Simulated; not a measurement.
# What PBE and CCSD(T) cost for CHBMgSe

CHBMgSe has 5 atoms, and is taken here as neutral and with spin multiplicity 1. A run at the CCSD(T)/def2-TZVPP level (156 basis functions) finished in 1.8 min, on 2 threads of an Arm Neoverse V2. Every run below took under five minutes.

Neighbour distances include: C–Se 1.77 Å, Mg–C 2.22 Å, Mg–B 2.21 Å, B–C 1.38 Å. Single points, run with an electronic-structure code. Settings: def2-TZVPP (156 functions). Each one ran with 2 threads of an Arm Neoverse V2.
- PBE-D4: 7.5 s; energy −2664.55993 hartree
- r²SCAN-D4: 10 s; energy −2665.04573 hartree
- B3LYP-D4: 9.5 s; energy −2665.18888 hartree
- PBE0-D4: 6.5 s; energy −2664.64885 hartree, HOMO–LUMO gap 1.33 eV
- ωB97M-V: 33 s; energy −2664.94143 hartree
- CCSD(T) (12 frozen orbitals): 1.8 min; energy −2663.26872 hartree, correlation energy −0.77894 hartree

At the same numerical settings on the same kind of machine, r²SCAN-D4 took about 1.3 times as long as PBE-D4, ωB97M-V about 4.4 times and CCSD(T) about 14 times.

The CCSD(T) run was launched with `dft run in.yaml --threads 2 --pin off --events-out ev --progress --plain --max-ram 4352MiB`.

Each time is the wall time of a single run on a host shared with other jobs, which makes it rough. The times of the program are those of a development build of December 2026. Unless noted, its times include a search for a lower state from other starts. Results belong to these settings; their convergence is not shown here.
